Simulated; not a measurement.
# Timings for CaZnF4: PBEsol and r²SCAN

The system is a crystal of composition CaZnF4. A relaxation of cell and atoms at the r²SCAN+rVV10 level (6 atoms, 6×6×6 k mesh) finished in 35 s, on 2 threads of an Intel Xeon 6975P-C (Granite Rapids). Every run below took under a minute.

Starting cell: 6 atoms, space group I-42m, edges of 4.716 Å, angles of 100°, 114.4° and 114.4°, 13.19 Å³ per atom. Relaxation of cell and atoms, computed with an electronic-structure code. Settings: plane waves to 500 eV with PAW; a 6×6×6 k mesh; no spin polarisation. r²SCAN+rVV10 took 35 s on 2 threads of an Intel Xeon 6975P-C (Granite Rapids). Result: relaxed volume 12.98 Å³/atom, gap 5.90 eV.

Starting cell: 6 atoms, space group P1, edges of 4.717, 4.678 and 4.730 Å, angles of 99.9°, 114.5° and 114°, 13.19 Å³ per atom. Relaxation of cell and atoms, run with an electronic-structure code. Further output: fields on a grid. Settings: plane waves to 420 eV with PAW; a 6×6×6 k mesh; no spin polarisation. PBEsol took 52 s on 2 threads of an Intel Xeon 6975P-C (Granite Rapids). Result: relaxed volume 13.19 Å³/atom, gap 5.07 eV.

The r²SCAN+rVV10 run was launched with `dft run input.yaml --threads 2 --pin off --max-ram 2211MiB --backend cpu --events-out ev --progress --plain --runs-dir out`.

Each time is the wall time of a single run on a host shared with other jobs, which makes it rough. The program was a development build of December 2026, and later builds may differ in speed. Gaps are read on the k mesh, which can miss the band edges. The results hold for the settings shown, and need not be converged.
